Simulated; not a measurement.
V3Co: results and run times by method

The system is a crystal of composition V3Co. A run at the r²SCAN+SOC level (4 atoms, 5×5×5 k mesh) needed 1.8 min, on 2 threads of an Intel Xeon Platinum 8488C (Sapphire Rapids), building on an earlier run. Every run below took under five minutes.

Starting cell: 4 atoms, space group Pm-3m, edges of 3.708 Å, angles of 90°, 12.74 Å³ per atom. Relaxation of cell and atoms, run with an electronic-structure code. Settings: plane waves to 420 eV with PAW; a 12×12×12 k mesh; no spin polarisation. PBE took 27 s on 1 thread of an Arm Neoverse V1. Result: relaxed volume 12.75 Å³/atom, no gap.

Another cell: 4 atoms, space group Pm-3m, edges of 4.553 Å, angles of 90°, 23.59 Å³ per atom. Single point with forces, stress, bands on a path, DOS, Bader charges, populations and fields on a grid, run with an electronic-structure code. Settings: plane waves to 500 eV with fully relativistic PAW; a 5×5×5 k mesh; noncollinear spin; started from an earlier run. r²SCAN+SOC took 1.8 min on 2 threads of an Intel Xeon Platinum 8488C (Sapphire Rapids). Result: no gap, pressure −19.5 GPa.

The r²SCAN+SOC run was launched with:
    dft run input.yaml --threads 2 --pin off --max-ram 5120MiB --backend cpu --events-out ev --progress --plain --runs-dir out

Times are wall-clock times, each measured once on a host shared with other jobs, which makes it rough. The program was a development build of December 2026, and later builds may differ in speed. Some runs may not have reached the lowest state. Results belong to these settings; their convergence is not shown here.
